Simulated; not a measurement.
# CH5AlNSi at 6 levels of theory: results, times and hardware

CH5AlNSi has 9 atoms, and is taken here with a charge of +1 and with spin multiplicity 1. A run at the CCSD(T)/def2-TZVPP level (216 basis functions) finished in 49 s, on 2 threads of an Intel Xeon Platinum 8259CL (Cascade Lake). Every run below took under a minute.

Neighbour distances include: Al–N 1.92 Å, Si–C 1.91 Å, C–N 1.15 Å, Si–H 1.47 Å. Single points, computed with an electronic-structure code. Settings: def2-TZVPP (216 functions). Hardware for each run: 2 threads of an Intel Xeon Platinum 8259CL (Cascade Lake).

| Method | Energy (hartree) | Correlation energy (hartree) | HOMO–LUMO gap (eV) | Wall time | Notes |
| --- | --- | --- | --- | --- | --- |
| PBE-D4 | −627.16890 | – | – | 2.6 s |  |
| r²SCAN-D4 | −627.46641 | – | – | 4.1 s |  |
| B3LYP-D4 | −627.64077 | – | – | 3.8 s |  |
| PBE0-D4 | −627.22539 | – | 6.46 | 3.8 s |  |
| ωB97M-V | −627.50211 | – | – | 9.0 s |  |
| CCSD(T) | −626.50826 | −0.58490 | – | 49 s | 12 frozen orbitals |

At the same numerical settings on the same kind of machine, r²SCAN-D4 took about 1.6 times as long as PBE-D4, ωB97M-V about 3.5 times and CCSD(T) about 19 times.

The CCSD(T) run was launched with `dft run in.yaml --threads 2 --pin off --events-out ev --progress --plain --max-ram 4352MiB`.

Times are wall-clock times, each measured once on a host shared with other jobs, which makes it rough. The program was a development build of December 2026, and later builds may differ in speed. Unless noted, its times include a search for a lower state from other starts. Results belong to these settings; their convergence is not shown here.
